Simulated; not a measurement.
# How long does CCSD(T) take for C4H10OS?

C4H10OS (SMILES CCOCCS) has 16 atoms, and is taken here as neutral and with spin multiplicity 1. A run at the CCSD(T)/def2-SVP level (138 basis functions) took 6.0 s, on 4 threads of an AMD EPYC 9R45 (Zen 5). Every run below took under five minutes.

Neighbour distances include: C–S 1.83 Å, C–O 1.41 Å, C–C 1.52 Å, S–H 1.35 Å. Single points, computed with an electronic-structure code. Each one ran with 4 threads of an AMD EPYC 9R45 (Zen 5).

| Method | Basis | Energy (hartree) | Correlation energy (hartree) | Wall time | Notes |
| --- | --- | --- | --- | --- | --- |
| MP2 | def2-TZVPP (337 functions) | −630.89199 | −1.11399 | 2.5 s | 10 frozen orbitals |
| CCSD(T) | def2-SVP (138 functions) | −630.36841 | −0.99168 | 6.0 s | 10 frozen orbitals |

No ratio is drawn from the two times, since the runs differ in settings.

Neighbour distances at the start include: C–S 1.82 Å, C–O 1.43 to 1.50 Å, C–C 1.50 to 1.52 Å, S–H 1.33 Å. Geometry optimisation, computed with an electronic-structure code. Settings: STO-3G (44 functions); unrestricted. PBE0 took 99 s on 1 thread of an Arm Neoverse N1. Result: energy −624.14046 hartree, dipole 1.79 D.

Another geometry was used too. Neighbour distances include: C–S 1.82 Å, C–O 1.41 Å, C–C 1.52 Å, S–H 1.33 Å. Single point, computed with an electronic-structure code. Settings: def2-SVP (138 functions); no search from other starts. r²SCAN-D4 took 0.52 s on 4 threads of an AMD EPYC 9R45 (Zen 5). Result: energy −631.38372 hartree.

The CCSD(T)/def2-SVP run was launched with `dft run input.yaml --threads 4 --pin off --max-ram 7830MiB --events-out events.jsonl --progress --plain --runs-dir runs`.

Each time is the wall time of a single run on a host shared with other jobs, which makes it rough. The program was a development build of December 2026, and later builds may differ in speed. Unless noted, its times include a search for a lower state from other starts. The results hold for the settings shown, and need not be converged.
